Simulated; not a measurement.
# CuBiO4: results and run times by method

The system is a crystal of composition CuBiO4. A run at the r²SCAN level (6 atoms, 8×8×10 k mesh) needed 1.9 min, on 1 thread of an AMD EPYC 9R45 (Zen 5).

Cell: 6 atoms, space group C2/m, edges of 4.632, 4.632 and 3.524 Å, angles of 96.8°, 96.8° and 87°, 12.42 Å³ per atom. Single points with forces, stress, bands on a path, DOS, Bader charges, populations and fields on a grid, computed with an electronic-structure code. Settings: an 8×8×10 k mesh; no spin polarisation. Each run used 1 thread of an AMD EPYC 9R45 (Zen 5).
- PBE (plane waves to 420 eV with PAW): 75 s; no gap, pressure 0.0 GPa, largest force 0.001 eV/Å
- r²SCAN (plane waves to 500 eV with PAW): 1.9 min; no gap, pressure −7.4 GPa, largest force 0.295 eV/Å

No cost ratio is given, since the runs differ in settings.

The r²SCAN run was launched with `dft run input.yaml --threads 1 --pin off --max-ram 2560MiB --backend cpu --events-out ev --progress --plain --runs-dir out`.

Each time is the wall time of a single run on a shared host, where other jobs can slow it. The times of the program are those of a development build of December 2026. The results hold for the settings shown, and need not be converged.
